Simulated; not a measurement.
# What PBE and r²SCAN cost for PdGe3

The system is a crystal of composition PdGe3. A run at the r²SCAN level (16 atoms, 6×6×6 k mesh) needed 49 s, on 1 thread of an Intel Xeon 6975P-C (Granite Rapids). Every run below took under a minute.

Cell: 16 atoms, space group Im-3, edges of 7.562 Å, angles of 109.5°, 20.80 Å³ per atom. Single points with forces and stress, run with an electronic-structure code. Settings: no spin polarisation. Each run used 1 thread of an Intel Xeon 6975P-C (Granite Rapids).

| Method | Basis | k mesh | Gap (eV) | Pressure (GPa) | Largest force (eV/Å) | Wall time |
| --- | --- | --- | --- | --- | --- | --- |
| PBE | PAW, 420 eV | 4×4×4 | none | −0.1 | 0.044 | 11 s |
| r²SCAN | PAW, 500 eV | 6×6×6 | none | −2.6 | 0.076 | 49 s |

No ratio is drawn from the two times, since the runs differ in settings.

The r²SCAN run was launched with `dft run input.yaml --threads 1 --pin off --max-ram 2560MiB --backend cpu --events-out ev --progress --plain --runs-dir out`.

Times are wall-clock times, each measured once on a host shared with other jobs, which makes it rough. The program was a development build of December 2026, and later builds may differ in speed. Results belong to these settings; their convergence is not shown here.
